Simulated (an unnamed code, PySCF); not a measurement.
What r²SCAN cost for C3H10BN

C3H10BN (SMILES BNCCC) has 15 atoms, and is taken here as neutral and with spin multiplicity 1.

Neighbour distances include: C–N 1.44 Å, C–C 1.52 to 1.53 Å, B–N 1.38 Å, N–H 1.01 Å. Single points, computed with the unnamed code. Each run used 2 threads of an Arm Neoverse V1.

Method     Basis                     Energy (hartree)  Wall time  Notes
r²SCAN-D4  def2-SVP (120 functions)  −199.69189        2.5 s      no search from other starts
HF         STO-3G (35 functions)     −196.20496        0.18 s

No cost ratio is given, since the runs differ in settings.

Another geometry was used too. Neighbour distances include: C–N 1.44 Å, B–N 1.39 Å, C–C 1.52 Å, N–H 1.01 Å. NMR calculation, computed with PySCF 2.14.0 (with in-house routines). Settings: pcSseg-2 (320 functions); density fitting; PBE0. Result: mean C shielding 149.2 ppm, mean H shielding 28.66 ppm, HOMO–LUMO gap 7.95 eV.

The r²SCAN-D4/def2-SVP run was launched with:
    dft run input.yaml --threads 2 --pin off --max-ram 4350MiB --events-out events.jsonl --progress --plain --runs-dir runs

Times are wall-clock times, each measured once on a shared host, where other jobs can slow it. The times of the unnamed code are those of a development build of December 2026. Unless noted, its times include a search for a lower state from other starts. Results belong to these settings; their convergence is not shown here.
